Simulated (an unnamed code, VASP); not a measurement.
# What PBE and HSE06 cost for Y15InO24

The system is a supercell of composition Y15InO24. A run at the HSE06 level (40 atoms, 1×1×1 shifted k mesh) took 53 s in the unnamed code, on 8 threads of an Arm Neoverse V2, building on an earlier run.

Cell: 40 atoms, edges of 9.229 Å, angles of 109.5°, 15.13 Å³ per atom. Single points with forces, run with the unnamed code. Settings: a 1×1×1 shifted k mesh; no spin polarisation. Each one ran with 8 threads of an Arm Neoverse V2.
- LDA (plane waves to 420 eV with PAW (an earlier set)): 5.0 s; gap 4.22 eV, largest force 0.152 eV/Å
- PBE (plane waves to 550 eV with PAW (an earlier set)): 6.8 s; gap 4.36 eV, largest force 0.009 eV/Å
- r²SCAN (plane waves to 500 eV with PAW (an earlier set)): 7.7 s; gap 4.92 eV, largest force 0.167 eV/Å
- HSE06 (plane waves to 420 eV with PAW (an earlier set); started from an earlier run; also populations and analysis of states): 53 s; gap 5.95 eV, largest force 0.171 eV/Å

No ratio to PBE is drawn for r²SCAN or HSE06, since the runs differ in settings. From LDA to HSE06 the gap goes from 4.22 to 5.95 eV.

The cell is the same as above. Single point with forces and stress, run with VASP 6.6.1. Settings: plane waves to 520 eV with PAW (In_d, O, Y_sv); a 1×1×1 shifted k mesh; no spin polarisation; symmetry off; HSE06 (PRECFOCK = Fast) on one NVIDIA H100 GPU and 1 MPI rank on an AMD EPYC 7R13 (Zen 3). Result: gap 5.97 eV, pressure −4.4 GPa, largest force 0.138 eV/Å.

The HSE06 (unnamed code) run was launched with `dft run input.yaml --threads 8 --pin off --max-ram 18841MiB --backend cpu --events-out ev --progress --plain --runs-dir out`.

Times are wall-clock times, each measured once on a shared host, where other jobs can slow it. The times of the unnamed code are those of a development build of December 2026. Gaps lie between the cell's highest filled and lowest empty level on the k mesh. The 1×1×1 mesh is coarse, and a denser one would cost more. The results hold for the settings shown, and need not be converged.
